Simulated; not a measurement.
# CH4AlGeIn at 2 levels of theory: results, times and hardware

CH4AlGeIn has 8 atoms, and is taken here as neutral and with spin multiplicity 1. A run at the r²SCAN-D4/def2-SVP level (110 basis functions) took 2.9 s, on 2 threads of an Arm Neoverse V1. Every run below took under ten seconds.

Neighbour distances include: In–Ge 2.83 Å, In–Al 2.83 Å, Ge–C 2.02 Å, Al–C 2.02 Å. Single points, computed with an electronic-structure code. Hardware for each run: 2 threads of an Arm Neoverse V1.

| Method | Basis | Energy (hartree) | Wall time | Notes |
| --- | --- | --- | --- | --- |
| r²SCAN-D4 | def2-SVP (110 functions) | −2549.67790 | 2.9 s | no search from other starts; core potential |
| HF | STO-3G (63 functions) | −8013.24683 | 1.1 s |  |

No ratio is drawn from the two times, since the runs differ in settings.

The r²SCAN-D4/def2-SVP run was launched with `dft run input.yaml --threads 2 --pin off --max-ram 4350MiB --events-out events.jsonl --progress --plain --runs-dir runs`.

Each time is the wall time of a single run on a host shared with other jobs, which makes it rough. The times of the program are those of a development build of December 2026. Unless noted, its times include a search for a lower state from other starts. Results belong to these settings; their convergence is not shown here.
